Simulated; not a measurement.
# What r²SCAN and CCSD(T) cost for GaAlH3Br

GaAlH3Br has 6 atoms, and is taken here as neutral and with spin multiplicity 1. A run at the CCSD(T)/def2-TZVP level (151 basis functions) finished in 29 s, on 2 threads of an Arm Neoverse V2.

Neighbour distances: Al–Br 2.28 Å, Ga–Al 2.56 Å, Al–H 1.68 Å. Single points, run with an electronic-structure code. Each run used 2 threads of an Arm Neoverse V2.

| Method | Basis | Energy (hartree) | Correlation energy (hartree) | HOMO–LUMO gap (eV) | Dipole (D) | Wall time | Notes |
| --- | --- | --- | --- | --- | --- | --- | --- |
| PBE0 | def2-TZVPD (181 functions) | −4742.64521 | – | 6.48 | 3.00 | 5.7 s | also forces |
| CCSD(T) | def2-TZVP (151 functions) | −4740.01780 | −0.62151 | – | – | 29 s | 23 frozen orbitals |

No ratio is drawn from the two times, since the runs differ in settings.

Another geometry was used too. Neighbour distances: Al–Br 2.24 Å, Ga–Al 2.66 Å, Al–H 1.65 Å. Single point, run with an electronic-structure code. Settings: def2-SVP (97 functions); no search from other starts. r²SCAN-D4 took 1.3 s on 2 threads of an Arm Neoverse V2. Result: energy −4742.61103 hartree.

The CCSD(T)/def2-TZVP run was launched with `dft run input.yaml --threads 2 --pin off --max-ram 4350MiB --events-out events.jsonl --progress --plain --runs-dir runs`.

Each time is the wall time of a single run on a shared host, where other jobs can slow it. The times of the program are those of a development build of December 2026. Unless noted, its times include a search for a lower state from other starts. The results hold for the settings shown, and need not be converged.
